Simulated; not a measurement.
# What PBE and HSE06 cost for Mo17S35

The system is a supercell of composition Mo17S35 with a charge of −2 per cell. A run at the HSE06 level (52 atoms, 1×1×1 shifted k mesh) needed 5.1 min, on 8 threads of an Intel Xeon Platinum 8488C (Sapphire Rapids), building on an earlier run. Every run below took under ten minutes.

Cell: 52 atoms, edges of 9.367, 9.367 and 12.083 Å, angles of 90°, 90° and 120°, 17.66 Å³ per atom. Single points with forces, run with an electronic-structure code. Settings: a 1×1×1 shifted k mesh; spin-polarised; total moment held. Hardware for each run: 8 threads of an Intel Xeon Platinum 8488C (Sapphire Rapids).

| Method | Basis | Gap (eV) | Largest force (eV/Å) | Net moment (μB) | Wall time | Notes |
| --- | --- | --- | --- | --- | --- | --- |
| PBE | PAW (an earlier set), 550 eV | 0.19 | 0.022 | 2.00 | 32 s |  |
| r²SCAN | PAW (an earlier set), 500 eV | 0.38 | 0.319 | 2.00 | 52 s |  |
| HSE06 | PAW (an earlier set), 420 eV | – | 0.633 | – | 5.1 min | started from an earlier run; also populations, field gradients and analysis of states |

No ratio to PBE is drawn for r²SCAN or HSE06, since the runs differ in settings. At one k point in this cell, the results of HSE06 may be off.

The HSE06 run was launched with `dft run input.yaml --threads 8 --pin off --max-ram 18841MiB --backend cpu --events-out ev --progress --plain --runs-dir out`.

Times are wall-clock times, each measured once on a host shared with other jobs, which makes it rough. The program was a development build of December 2026, and later builds may differ in speed. With spin, its times can include a search for a lower state. Gaps lie between the cell's highest filled and lowest empty level on the k mesh. The 1×1×1 mesh is coarse, and a denser one would cost more. Results belong to these settings; their convergence is not shown here.
